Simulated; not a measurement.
The cost of calculations on CH4Al2Si

CH4Al2Si has 8 atoms, and is taken here as neutral and with spin multiplicity 1. A run at the r²SCAN-D4/def2-SVP level (88 basis functions) needed 1.7 s, on 1 thread of an Intel Xeon 6975P-C (Granite Rapids).

Neighbour distances include: Al–Si 2.40 to 2.54 Å, Al–Al 2.58 Å, Al–C 1.96 to 2.12 Å, Al–H 1.57 to 1.67 Å. Single points, run with an electronic-structure code. Each one ran with 1 thread of an Intel Xeon 6975P-C (Granite Rapids).

Method     Basis                    Energy (hartree)  HOMO–LUMO gap (eV)  Wall time  Notes
r²SCAN-D4  def2-SVP (88 functions)  −814.38868        1.37                1.7 s      no search from other starts
HF         STO-3G (36 functions)    −803.17183        –                   0.20 s

No ratio is drawn from the two times, since the runs differ in settings.

The r²SCAN-D4/def2-SVP run was launched with:
    dft run input.yaml --threads 1 --pin off --max-ram 2610MiB --events-out events.jsonl --progress --plain --runs-dir runs

Each time is the wall time of a single run on a host shared with other jobs, which makes it rough. The program was a development build of December 2026, and later builds may differ in speed. Unless noted, its times include a search for a lower state from other starts. Results belong to these settings; their convergence is not shown here.
